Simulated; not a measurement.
# The cost of calculations on C4H12N2

C4H12N2 has 18 atoms, and is taken here with a charge of +1 and with spin multiplicity 2. A run at the CCSD(T)/def2-TZVPP level (354 basis functions) needed 84 s, on one NVIDIA H100 GPU and 2 threads of an AMD EPYC 7R13 (Zen 3). Every run below took under five minutes.

Neighbour distances include: N–N 1.41 Å, C–N 1.47 Å, C–C 1.52 to 1.53 Å, N–H 1.01 to 1.02 Å. Single points, computed with an electronic-structure code. Settings: unrestricted. Each run used one NVIDIA H100 GPU and 2 threads of an AMD EPYC 7R13 (Zen 3).

| Method | Basis | Energy (hartree) | Correlation energy (hartree) | Wall time | Notes |
| --- | --- | --- | --- | --- | --- |
| PBE-D4 | def2-TZVPP (354 functions) | −268.56325 | – | 11 s |  |
| r²SCAN-D4 | def2-TZVPP (354 functions) | −268.75147 | – | 8.5 s |  |
| B3LYP-D4 | def2-TZVPP (354 functions) | −268.93367 | – | 9.6 s |  |
| PBE0-D4 | def2-TZVPP (354 functions) | −268.59419 | – | 5.5 s |  |
| ωB97M-V | def2-TZVPP (354 functions) | −268.76361 | – | 13 s |  |
| B2PLYP | def2-TZVPP (354 functions) | −268.65877 | – | 10 s | 6 frozen orbitals |
| MP2 | def2-QZVPP (702 functions) | −268.31096 | −1.15690 | 13 s | 6 frozen orbitals |
| CCSD(T) | def2-TZVPP (354 functions) | −268.33994 | −1.19851 | 84 s | 6 frozen orbitals |

No ratio to PBE-D4/def2-TZVPP is drawn for the higher levels, because of different settings or searches for a lower state.

The CCSD(T)/def2-TZVPP run was launched with `dft run in.yaml --threads 2 --pin off --events-out ev --progress --plain --max-ram 22528MiB --backend cuda --devices 0, --max-vram 18GiB`.

Times are wall-clock times, each measured once on a host shared with other jobs, which makes it rough. Other jobs may have used the GPU too. The program was a development build of December 2026, and later builds may differ in speed. Unless noted, its times include a search for a lower state from other starts. The results hold for the settings shown, and need not be converged.
